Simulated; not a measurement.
# Timings for C2H9BTe: PBE, CCSD(T) and more

C2H9BTe has 13 atoms, and is taken here as neutral and with spin multiplicity 1. A run at the CCSD(T)/def2-TZVP level (197 basis functions) took 83 s, on 4 threads of an Arm Neoverse V2, building on an earlier run. Every run below took under five minutes.

Neighbour distances: C–Te 2.16 Å, B–Te 2.32 Å, C–H 1.10 Å, B–H 1.22 Å. Single points, run with an electronic-structure code. Settings: def2-TZVP (197 functions); no search from other starts; core potential; started from an earlier run. Hardware for each run: 4 threads of an Arm Neoverse V2.

| Method | Energy (hartree) | Correlation energy (hartree) | HOMO–LUMO gap (eV) | Wall time | Notes |
| --- | --- | --- | --- | --- | --- |
| PBE-D4 | −374.35158 | – | 4.37 | 1.6 s |  |
| r²SCAN-D4 | −374.55119 | – | 4.79 | 3.3 s |  |
| HSE06-D4 | −374.38335 | – | 5.46 | 2.3 s |  |
| PBE0-D4 | −374.39332 | – | 6.22 | 2.2 s |  |
| ωB97M-V | −374.40146 | – | 10.06 | 7.0 s |  |
| B2PLYP | −374.21724 | – | – | 4.0 s | 7 frozen orbitals |
| RPA@PBE | −374.06305 | −1.45017 | – | 4.2 s | 7 frozen orbitals |
| CCSD(T) | −373.66372 | −1.00530 | – | 83 s | 7 frozen orbitals |

No ratio to PBE-D4 is drawn for the higher levels, because of a start from an earlier run.

The CCSD(T) run was launched with `dft run in.yaml --threads 4 --pin off --events-out ev --progress --plain --max-ram 3916MiB`.

Each time is the wall time of a single run on a shared host, where other jobs can slow it. The program was a development build of December 2026, and later builds may differ in speed. Results belong to these settings; their convergence is not shown here.
